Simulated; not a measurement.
# Ir2Se2S at 2 levels of theory: results, times and hardware

The system is a crystal of composition Ir2Se2S. A run at the r²SCAN level (5 atoms, 12×12×4 k mesh) needed 27 s, on 1 thread of an Intel Xeon at 2.7 GHz. Every run below took under five minutes.

Cell: 5 atoms, space group P-3m1, edges of 3.781, 3.781 and 8.469 Å, angles of 90°, 90° and 120°, 20.97 Å³ per atom. Single points with forces and stress, computed with an electronic-structure code. Settings: a 12×12×4 k mesh; no spin polarisation. Hardware for each run: 1 thread of an Intel Xeon at 2.7 GHz.
- PBE (plane waves to 420 eV with PAW; also bands on a path, DOS, Bader charges and populations): 95 s; no gap, pressure 0.0 GPa, largest force 0.001 eV/Å
- r²SCAN (plane waves to 500 eV with PAW): 27 s; no gap, pressure −3.0 GPa, largest force 0.170 eV/Å

No cost ratio is given, since the runs differ in settings.

The r²SCAN run was launched with `dft run input.yaml --threads 1 --pin off --max-ram 2560MiB --backend cpu --events-out ev --progress --plain --runs-dir out`.

Times are wall-clock times, each measured once on a host shared with other jobs, which makes it rough. The program was a development build of December 2026, and later builds may differ in speed. The results hold for the settings shown, and need not be converged.
